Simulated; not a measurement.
# C4H4N2S: results and run times by method

C4H4N2S (SMILES N=Cc1cncs1) has 11 atoms, and is taken here as neutral and with spin multiplicity 1. A run at the CCSD(T)/def2-SVP level (122 basis functions) took 20 s, on 2 threads of an Intel Xeon at 2.7 GHz.

Neighbour distances include: C–S 1.75 Å, C–N 1.29 to 1.37 Å, C–C 1.39 to 1.46 Å, N–H 1.04 Å. Single points, run with an electronic-structure code. Each one ran with 2 threads of an Intel Xeon at 2.7 GHz.
- MP2 (def2-TZVPP, 284 functions; 11 frozen orbitals): 13 s; energy −661.50044 hartree, correlation energy −1.20395 hartree
- CCSD(T) (def2-SVP, 122 functions; 11 frozen orbitals): 20 s; energy −660.91570 hartree, correlation energy −1.05954 hartree

No ratio is drawn from the two times, since the runs differ in settings.

Another geometry was used too. Neighbour distances include: C–S 1.73 to 1.74 Å, C–N 1.26 to 1.34 Å, C–C 1.38 to 1.45 Å, N–H 1.02 Å. Single point, computed with an electronic-structure code. Settings: def2-SVP (122 functions); no search from other starts. r²SCAN-D4 took 3.3 s on 2 threads of an Intel Xeon at 2.7 GHz. Result: energy −662.00080 hartree.

The CCSD(T)/def2-SVP run was launched with `dft run input.yaml --threads 2 --pin off --max-ram 4350MiB --events-out events.jsonl --progress --plain --runs-dir runs`.

Each time is the wall time of a single run on a host shared with other jobs, which makes it rough. The program was a development build of December 2026, and later builds may differ in speed. Unless noted, its times include a search for a lower state from other starts. Results belong to these settings; their convergence is not shown here.
